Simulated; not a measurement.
# BSiNH3O2Cl: results and run times by method

BSiNH3O2Cl (SMILES N[Si]1(O)OB1Cl) has 9 atoms, and is taken here as neutral and with spin multiplicity 1. A run at the CCSD(T)/def2-TZVPP level (250 basis functions) needed 3.8 min, on 4 threads of an Arm Neoverse V1. Every run below took under five minutes.

Neighbour distances include: Si–O 1.63 to 1.72 Å, B–Cl 1.73 Å, Si–N 1.69 Å, B–Si 1.87 Å. Single points, computed with an electronic-structure code. Each run used 4 threads of an Arm Neoverse V1.

| Method | Basis | Energy (hartree) | Correlation energy (hartree) | HOMO–LUMO gap (eV) | Dipole (D) | Wall time | Notes |
| --- | --- | --- | --- | --- | --- | --- | --- |
| LDA | def2-TZVPP (250 functions) | −977.41461 | – | 3.94 | – | 1.6 s |  |
| revPBE-D4 | def2-TZVPP (250 functions) | −981.64124 | – | 4.08 | – | 2.6 s |  |
| B97M-V | def2-TZVPP (250 functions) | −981.60751 | – | 4.62 | – | 11 s |  |
| r²SCAN-D4 | def2-TZVPP (250 functions) | −981.67269 | – | 4.53 | 4.07 | 6.5 s | also forces |
| BHLYP-D4 | def2-TZVPP (250 functions) | −981.73495 | – | 8.50 | – | 4.3 s |  |
| HSE06-D4 | def2-TZVPP (250 functions) | −981.29326 | – | 5.47 | – | 4.4 s |  |
| PBE0-D4 | def2-TZVPP (250 functions) | −981.31859 | – | 6.26 | – | 4.1 s |  |
| B2PLYP | def2-TZVPP (250 functions) | −981.43459 | – | – | – | 7.0 s | 14 frozen orbitals |
| MP2 | def2-QZVPP (458 functions) | −980.52895 | −1.16434 | – | – | 26 s | 14 frozen orbitals |
| RPA@PBE | def2-TZVPP (250 functions) | −980.94530 | −1.68550 | – | – | 6.5 s | 14 frozen orbitals |
| CCSD(T) | def2-TZVPP (250 functions) | −980.48241 | −1.15098 | – | – | 3.8 min | 14 frozen orbitals |

At the same numerical settings on the same kind of machine, B2PLYP/def2-TZVPP took about 4.5 times as long as LDA/def2-TZVPP, RPA@PBE/def2-TZVPP about 4.2 times and CCSD(T)/def2-TZVPP about 150 times. No ratio to LDA/def2-TZVPP is drawn for r²SCAN-D4/def2-TZVPP or MP2/def2-QZVPP, since the runs differ in settings.

The CCSD(T)/def2-TZVPP run was launched with `dft run in.yaml --threads 4 --pin off --events-out ev --progress --plain --max-ram 10444MiB`.

Each time is the wall time of a single run on a host shared with other jobs, which makes it rough. The times of the program are those of a development build of December 2026. Unless noted, its times include a search for a lower state from other starts. The results hold for the settings shown, and need not be converged.
